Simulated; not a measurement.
# C5H7PSSi: results and run times by method

C5H7PSSi (SMILES [SiH3]c1ccc(S)pc1) has 15 atoms, and is taken here as neutral and with spin multiplicity 1. A run at the CCSD(T)/def2-SVP level (159 basis functions) needed 1.7 min, on 2 threads of an Intel Xeon at 2.5 GHz (Skylake/Cascade Lake). Every run below took under five minutes.

Neighbour distances include: C–S 1.77 Å, C–P 1.75 to 1.77 Å, Si–C 1.89 Å, C–C 1.40 to 1.41 Å. Single points, run with an electronic-structure code. Hardware for each run: 2 threads of an Intel Xeon at 2.5 GHz (Skylake/Cascade Lake).

| Method | Basis | Energy (hartree) | Correlation energy (hartree) | Wall time | Notes |
| --- | --- | --- | --- | --- | --- |
| MP2 | def2-TZVPP (379 functions) | −1221.93001 | −1.24159 | 67 s | 20 frozen orbitals |
| CCSD(T) | def2-SVP (159 functions) | −1221.23785 | −1.11687 | 1.7 min | 20 frozen orbitals |

No ratio is drawn from the two times, since the runs differ in settings.

Another geometry was used too. Neighbour distances include: C–S 1.77 Å, C–P 1.73 to 1.75 Å, Si–C 1.89 Å, C–C 1.38 to 1.39 Å. Single point, run with an electronic-structure code. Settings: def2-SVP (159 functions); no search from other starts. r²SCAN-D4 took 9.3 s on 2 threads of an Intel Xeon at 2.5 GHz (Skylake/Cascade Lake). Result: energy −1223.10995 hartree, HOMO–LUMO gap 3.37 eV.

The CCSD(T)/def2-SVP run was launched with `dft run input.yaml --threads 2 --pin off --max-ram 5220MiB --events-out events.jsonl --progress --plain --runs-dir runs`.

Times are wall-clock times, each measured once on a host shared with other jobs, which makes it rough. The program was a development build of December 2026, and later builds may differ in speed. Unless noted, its times include a search for a lower state from other starts. The results hold for the settings shown, and need not be converged.
